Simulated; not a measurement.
C2H6FNSi at 8 levels of theory: results, times and hardware

C2H6FNSi (SMILES FC1NC[SiH2]1) has 11 atoms, and is taken here as neutral and with spin multiplicity 1. A run at the CCSD(T)/def2-TZVPP level (250 basis functions) needed 2.4 min, on 4 threads of an Arm Neoverse V2. Every run below took under five minutes.

Neighbour distances include: Si–C 1.90 to 1.91 Å, C–F 1.42 Å, C–N 1.41 to 1.47 Å, Si–H 1.48 to 1.49 Å. Single points, run with an electronic-structure code. Hardware for each run: 4 threads of an Arm Neoverse V2.

Method     Basis                       Energy (hartree)  Correlation energy (hartree)  HOMO–LUMO gap (eV)  Dipole (D)  Wall time  Notes
PBE-D4     def2-TZVPP (250 functions)  −523.56853        –                             5.11                1.47        2.3 s      also forces
r²SCAN-D4  def2-TZVPP (250 functions)  −523.83052        –                             5.74                1.51        4.6 s      also forces
B3LYP-D4   def2-TZVPP (250 functions)  −524.01372        –                             6.86                1.54        4.0 s      also forces
PBE0-D4    def2-TZVPP (250 functions)  −523.60795        –                             7.34                –           2.6 s
ωB97X-V    def2-TZVPP (250 functions)  −523.86012        –                             11.72               –           6.5 s
B2PLYP     def2-TZVPP (250 functions)  −523.68359        –                             –                   –           4.7 s      9 frozen orbitals
MP2        def2-QZVPP (478 functions)  −523.11309        −0.98380                      –                   –           21 s       9 frozen orbitals
CCSD(T)    def2-TZVPP (250 functions)  −523.09806        −0.98827                      –                   –           2.4 min    9 frozen orbitals

On like hardware and at like settings, r²SCAN-D4/def2-TZVPP took about 2.0 times as long as PBE-D4/def2-TZVPP, and B3LYP-D4/def2-TZVPP about 1.7 times. No ratio to PBE-D4/def2-TZVPP is drawn for the other higher levels, since the runs differ in settings.

The CCSD(T)/def2-TZVPP run was launched with:
    dft run in.yaml --threads 4 --pin off --events-out ev --progress --plain --max-ram 10444MiB

Each time is the wall time of a single run on a host shared with other jobs, which makes it rough. The times of the program are those of a development build of December 2026. Unless noted, its times include a search for a lower state from other starts. The results hold for the settings shown, and need not be converged.
